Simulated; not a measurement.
# What r²SCAN and CCSD(T) cost for C5H3NS2

C5H3NS2 (SMILES c1nc2sccc2s1) has 11 atoms, and is taken here as neutral and with spin multiplicity 1. A run at the CCSD(T)/def2-SVP level (135 basis functions) took 7.2 s, on 4 threads of an AMD EPYC 9R45 (Zen 5). Every run below took under ten seconds.

Neighbour distances: C–S 1.73 to 1.76 Å, C–N 1.30 to 1.35 Å, C–C 1.38 to 1.42 Å, C–H 1.09 Å. Single points, computed with an electronic-structure code. Each run used 4 threads of an AMD EPYC 9R45 (Zen 5).
- MP2 (def2-TZVPP, 312 functions; 16 frozen orbitals): 4.2 s; energy −1042.00506 hartree, correlation energy −1.32844 hartree
- CCSD(T) (def2-SVP, 135 functions; 16 frozen orbitals): 7.2 s; energy −1041.27680 hartree, correlation energy −1.15769 hartree

No ratio is drawn from the two times, since the runs differ in settings.

Another geometry was used too. Neighbour distances: C–S 1.72 to 1.75 Å, C–N 1.28 to 1.35 Å, C–C 1.36 to 1.41 Å, C–H 1.07 Å. Single point, run with an electronic-structure code. Settings: def2-SVP (135 functions); no search from other starts. r²SCAN-D4 took 0.90 s on 4 threads of an AMD EPYC 9R45 (Zen 5). Result: energy −1042.84244 hartree.

The CCSD(T)/def2-SVP run was launched with `dft run input.yaml --threads 4 --pin off --max-ram 7830MiB --events-out events.jsonl --progress --plain --runs-dir runs`.

Each time is the wall time of a single run on a shared host, where other jobs can slow it. The program was a development build of December 2026, and later builds may differ in speed. Unless noted, its times include a search for a lower state from other starts. The results hold for the settings shown, and need not be converged.
